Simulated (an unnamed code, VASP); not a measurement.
How long does r²SCAN take for RhAsF6?

The system is a crystal of composition RhAsF6. A relaxation of cell and atoms at the r²SCAN+rVV10 level (8 atoms, 6×6×6 k mesh) needed 3.5 min in the unnamed code, on 4 threads of an AMD EPYC (Zen 3).

Starting cell: 8 atoms, space group R-3, edges of 5.523 Å, angles of 109°, 16.46 Å³ per atom. Relaxation of cell and atoms, computed with the unnamed code. Further output: fields on a grid. Settings: plane waves to 500 eV with PAW; a 6×6×6 k mesh; no spin polarisation. r²SCAN+rVV10 took 3.5 min on 4 threads of an AMD EPYC (Zen 3). Result: relaxed volume 13.07 Å³/atom, gap 2.11 eV.

Another cell: 8 atoms, space group R-3, edges of 5.508 Å, angles of 55.9°, 13.36 Å³ per atom. Single point with forces and stress, computed with VASP 6.6.1. Settings: plane waves to 520 eV with PAW (As, F, Rh_pv); a 6×6×6 k mesh; no spin polarisation; PBEsol. Result: gap 1.14 eV, pressure −0.1 GPa, largest force 0.022 eV/Å.

The r²SCAN+rVV10 run was launched with:
    dft run input.yaml --threads 4 --pin off --max-ram 4608MiB --backend cpu --events-out ev --progress --plain --runs-dir out

Times are wall-clock times, each measured once on a host shared with other jobs, which makes it rough. The unnamed code was a development build of December 2026, and later builds may differ in speed. Gaps are read on the k mesh, which can miss the band edges. Results belong to these settings; their convergence is not shown here.
